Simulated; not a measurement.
CH7NSi3 at 11 levels of theory: results, times and hardware

CH7NSi3 (SMILES [SiH3][SiH]1C=N[SiH2]1) has 12 atoms, and is taken here as neutral and with spin multiplicity 1. A run at the CCSD(T)/def2-TZVPP level (286 basis functions) finished in 3.1 min, on 4 threads of an Arm Neoverse V1. Every run below took under five minutes.

Neighbour distances include: Si–Si 2.33 to 2.34 Å, Si–N 1.79 Å, Si–C 1.92 Å, C–N 1.28 Å. Single points, run with an electronic-structure code. Each run used 4 threads of an Arm Neoverse V1.

Method     Basis                       Energy (hartree)  Correlation energy (hartree)  HOMO–LUMO gap (eV)  Dipole (D)  Wall time  Notes
LDA        def2-TZVPP (286 functions)  −961.24470        –                             2.98                –           1.8 s
revPBE-D4  def2-TZVPP (286 functions)  −965.39588        –                             3.13                –           2.7 s
B97M-V     def2-TZVPP (286 functions)  −965.34214        –                             3.68                –           13 s
r²SCAN-D4  def2-TZVPP (286 functions)  −965.43605        –                             3.49                1.59        6.0 s      also forces
BHLYP-D4   def2-TZVPP (286 functions)  −965.52508        –                             7.80                –           4.5 s
HSE06-D4   def2-TZVPP (286 functions)  −965.07398        –                             4.64                –           4.6 s
PBE0-D4    def2-TZVPP (286 functions)  −965.09968        –                             5.42                –           4.4 s
B2PLYP     def2-TZVPP (286 functions)  −965.12336        –                             –                   –           7.5 s      17 frozen orbitals
MP2        def2-QZVPP (534 functions)  −964.01607        −0.76677                      –                   –           31 s       17 frozen orbitals
RPA@PBE    def2-TZVPP (286 functions)  −964.42511        −1.28172                      –                   –           6.5 s      17 frozen orbitals
CCSD(T)    def2-TZVPP (286 functions)  −964.03203        −0.81353                      –                   –           3.1 min    17 frozen orbitals

On like hardware and at like settings, B2PLYP/def2-TZVPP took about 4.3 times as long as LDA/def2-TZVPP, RPA@PBE/def2-TZVPP about 3.7 times and CCSD(T)/def2-TZVPP about 110 times. No ratio to LDA/def2-TZVPP is drawn for r²SCAN-D4/def2-TZVPP or MP2/def2-QZVPP, since the runs differ in settings.

The CCSD(T)/def2-TZVPP run was launched with:
    dft run in.yaml --threads 4 --pin off --events-out ev --progress --plain --max-ram 10444MiB

Times are wall-clock times, each measured once on a host shared with other jobs, which makes it rough. The program was a development build of December 2026, and later builds may differ in speed. Unless noted, its times include a search for a lower state from other starts. Results belong to these settings; their convergence is not shown here.
